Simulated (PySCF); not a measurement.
# How long does B3LYP take for C7H18Cl2SSi2?

C7H18Cl2SSi2 (SMILES CCCCS[Si](C)(Cl)[Si](C)(C)Cl) has 30 atoms, and is taken here as neutral and with spin multiplicity 1. A run at the B3LYP/6-31G* level (224 basis functions) needed 29 s in PySCF, on 1 thread of an Arm Neoverse V2. Every run below took under five minutes.

Neighbour distances include: Si–Cl 2.05 Å, Si–S 2.18 Å, Si–Si 2.33 Å, C–S 1.83 Å. Single points, computed with PySCF 2.14.0 (with in-house routines). Settings: 6-31G* (224 functions); density fitting. Each one ran with 1 thread of an Arm Neoverse V2.

| Method | Energy (hartree) | HOMO–LUMO gap (eV) | Dipole (D) | Wall time |
| --- | --- | --- | --- | --- |
| BP86 | −2175.39248 | 4.25 | 1.73 | 61 s |
| B3LYP | −2175.31918 | 5.89 | 1.73 | 29 s |

At the same numerical settings on the same kind of machine, B3LYP took about 0.47 times as long as BP86. A ratio under one can come from fewer iterations or a quieter host.

Times are wall-clock times, each measured once on a shared host, where other jobs can slow it. Results belong to these settings; their convergence is not shown here.
